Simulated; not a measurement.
# What PBE and CCSDT(Q) cost for Al2Si

Al2Si has 3 atoms, and is taken here as neutral and with spin multiplicity 1. A run at the CCSDT(Q)/cc-pVTZ level (102 basis functions) needed 8.0 s, on one NVIDIA H100 GPU and 2 threads of an AMD EPYC 7R13 (Zen 3).

Neighbour distances: Al–Si 2.53 Å. Single points, computed with an electronic-structure code. Settings: cc-pVTZ (102 functions).

| Method | Energy (hartree) | Correlation energy (hartree) | Wall time | Hardware | Notes |
| --- | --- | --- | --- | --- | --- |
| PBE | −773.85228 | – | 36 s | 1 thread, AMD EPYC 7R13 (Zen 3) | unrestricted |
| r²SCAN | −774.17989 | – | 89 s | 1 thread, AMD EPYC 7R13 (Zen 3) | unrestricted |
| HF | −772.70685 | – | 35 s | 1 thread, AMD EPYC 7R13 (Zen 3) | unrestricted |
| B3LYP | −774.32592 | – | 35 s | 1 thread, AMD EPYC 7R13 (Zen 3) | unrestricted |
| PBE0 | −773.91824 | – | 36 s | 1 thread, AMD EPYC 7R13 (Zen 3) | unrestricted |
| ωB97M-V | −774.21459 | – | 62 s | 1 thread, AMD EPYC 7R13 (Zen 3) | unrestricted |
| B2PLYP | −773.91167 | – | 47 s | 1 thread, AMD EPYC 7R13 (Zen 3) | 15 frozen orbitals; unrestricted |
| RPA@PBE | −773.07692 | −0.40651 | 58 s | 1 thread, AMD EPYC 7R13 (Zen 3) | 15 frozen orbitals; unrestricted |
| CCSD(T) | −772.92680 | −0.25590 | 7.0 s | 1 thread, AMD EPYC 7R13 (Zen 3) | 15 frozen orbitals |
| CCSDT(Q) | −772.93417 | −0.26328 | 8.0 s | 1 × NVIDIA H100 + 2 threads, AMD EPYC 7R13 (Zen 3) | 15 frozen orbitals |

No ratio to PBE is drawn for the higher levels, because of different hardware or settings or searches for a lower state. ⟨S²⟩ of the unrestricted determinant reaches 1.24, against 0.00 for a pure spin state. CCSDT(Q) lies 7.37 millihartree below CCSD(T).

The CCSDT(Q) run was launched with `dft run in.yaml --threads 2 --pin off --events-out ev --progress --plain --max-ram 16896MiB --backend cuda --devices 0, --max-vram 18GiB`.

Each time is the wall time of a single run on a host shared with other jobs, which makes it rough. Other jobs may have used the GPU too. The times of the program are those of a development build of December 2026. Unless noted, its times include a search for a lower state from other starts. Results belong to these settings; their convergence is not shown here.
